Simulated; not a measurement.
# The cost of calculations on C5H6BClO

C5H6BClO (SMILES COC1=C(Cl)C=CB1) has 14 atoms, and is taken here as neutral and with spin multiplicity 1. A run at the r²SCAN-D4/def2-SVP level (146 basis functions) took 3.6 s, on 2 threads of an Arm Neoverse V2. Every run below took under ten seconds.

Neighbour distances include: C–Cl 1.73 Å, C–O 1.35 to 1.41 Å, C–C 1.34 to 1.48 Å, B–C 1.55 to 1.60 Å. Single points, computed with an electronic-structure code. Each one ran with 2 threads of an Arm Neoverse V2.

| Method | Basis | Energy (hartree) | HOMO–LUMO gap (eV) | Wall time | Notes |
| --- | --- | --- | --- | --- | --- |
| r²SCAN-D4 | def2-SVP (146 functions) | −753.77492 | 1.37 | 3.6 s | no search from other starts |
| HF | STO-3G (50 functions) | −743.24039 | – | 0.30 s |  |

No cost ratio is given, since the runs differ in settings.

The r²SCAN-D4/def2-SVP run was launched with `dft run input.yaml --threads 2 --pin off --max-ram 5220MiB --events-out events.jsonl --progress --plain --runs-dir runs`.

Times are wall-clock times, each measured once on a host shared with other jobs, which makes it rough. The program was a development build of December 2026, and later builds may differ in speed. Unless noted, its times include a search for a lower state from other starts. Results belong to these settings; their convergence is not shown here.
